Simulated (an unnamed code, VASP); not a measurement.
# The cost of calculations on WS2

The system is a crystal of composition WS2. A relaxation of cell and atoms at the r²SCAN+rVV10 level (6 atoms, 12×12×2 k mesh) took 3.7 min in the unnamed code, on 2 threads of an Intel Xeon at 2.5 GHz (Skylake/Cascade Lake).

Starting cell: 6 atoms, space group P6_3mc, edges of 3.151, 3.151 and 12.151 Å, angles of 90°, 90° and 120°, 17.42 Å³ per atom. Relaxation of cell and atoms, run with the unnamed code. Further output: fields on a grid. Settings: plane waves to 500 eV with PAW; a 12×12×2 k mesh; no spin polarisation. r²SCAN+rVV10 took 3.7 min on 2 threads of an Intel Xeon at 2.5 GHz (Skylake/Cascade Lake). Result: relaxed volume 17.97 Å³/atom, no gap.

The cell is the same as at the start above. Single point with forces and stress, run with VASP 6.6.1. Settings: plane waves to 520 eV with PAW (S, W_sv); a 9×9×2 k mesh; no spin polarisation; PBEsol, with 1 MPI rank on an Intel Xeon. Result: no gap, pressure 0.1 GPa, largest force 0.018 eV/Å.

The r²SCAN+rVV10 run was launched with `dft run input.yaml --threads 2 --pin off --max-ram 2211MiB --backend cpu --events-out ev --progress --plain --runs-dir out`.

Times are wall-clock times, each measured once on a host shared with other jobs, which makes it rough. The times of the unnamed code are those of a development build of December 2026. Results belong to these settings; their convergence is not shown here.
